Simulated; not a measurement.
# Timings for C3H3Zn: r²SCAN and PBE0

C3H3Zn has 7 atoms, and is taken here with a charge of +1 and with spin multiplicity 3, which need not be its ground state. A run at the PBE0/def2-TZVPD level (189 basis functions) needed 23 s, on 2 threads of an Intel Xeon at 2.5 GHz (Skylake/Cascade Lake). Every run below took under a minute.

Neighbour distances: Zn–C 1.97 Å, C–C 1.29 to 1.32 Å, C–H 1.10 Å. Single point, run with an electronic-structure code. Settings: def2-TZVPD (189 functions); unrestricted. PBE0 took 23 s on 2 threads of an Intel Xeon at 2.5 GHz (Skylake/Cascade Lake). Result: energy −1894.73828 hartree.

Another geometry was used too. Neighbour distances: Zn–C 2.05 Å, C–C 1.27 to 1.31 Å, C–H 1.08 Å. Single point, computed with an electronic-structure code. Settings: def2-SVP (88 functions); unrestricted; no search from other starts. r²SCAN-D4 took 4.5 s on 2 threads of an Intel Xeon at 2.5 GHz (Skylake/Cascade Lake). Result: energy −1894.66645 hartree.

The PBE0/def2-TZVPD run was launched with `dft run input.yaml --threads 2 --pin off --max-ram 4350MiB --events-out events.jsonl --progress --plain --runs-dir runs`.

Times are wall-clock times, each measured once on a host shared with other jobs, which makes it rough. The program was a development build of December 2026, and later builds may differ in speed. Unless noted, its times include a search for a lower state from other starts. Results belong to these settings; their convergence is not shown here.
